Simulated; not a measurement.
What r²SCAN and CCSD(T) cost for C3H7BO3

C3H7BO3 (SMILES COB1OCCO1) has 14 atoms, and is taken here as neutral and with spin multiplicity 1. A run at the CCSD(T)/def2-SVP level (133 basis functions) needed 22 s, on 4 threads of an Arm Neoverse V2.

Neighbour distances: C–O 1.41 to 1.42 Å, B–O 1.35 to 1.38 Å, C–C 1.56 Å, C–H 1.10 Å. Single points, run with an electronic-structure code. Hardware for each run: 4 threads of an Arm Neoverse V2.

Method   Basis                       Energy (hartree)  Correlation energy (hartree)  Wall time  Notes
MP2      def2-TZVPP (315 functions)  −368.53285        −1.29317                      6.3 s      7 frozen orbitals
CCSD(T)  def2-SVP (133 functions)    −367.92469        −1.11544                      22 s       7 frozen orbitals

No cost ratio is given, since the runs differ in settings.

Another geometry was used too. Neighbour distances: C–O 1.41 Å, B–O 1.34 to 1.39 Å, C–C 1.55 Å, C–H 1.09 to 1.10 Å. Single point, computed with an electronic-structure code. Settings: def2-SVP (133 functions); no search from other starts. r²SCAN-D4 took 1.4 s on 4 threads of an Arm Neoverse V2. Result: energy −368.70199 hartree.

The CCSD(T)/def2-SVP run was launched with:
    dft run input.yaml --threads 4 --pin off --max-ram 7830MiB --events-out events.jsonl --progress --plain --runs-dir runs

Times are wall-clock times, each measured once on a shared host, where other jobs can slow it. The times of the program are those of a development build of December 2026. Unless noted, its times include a search for a lower state from other starts. Results belong to these settings; their convergence is not shown here.
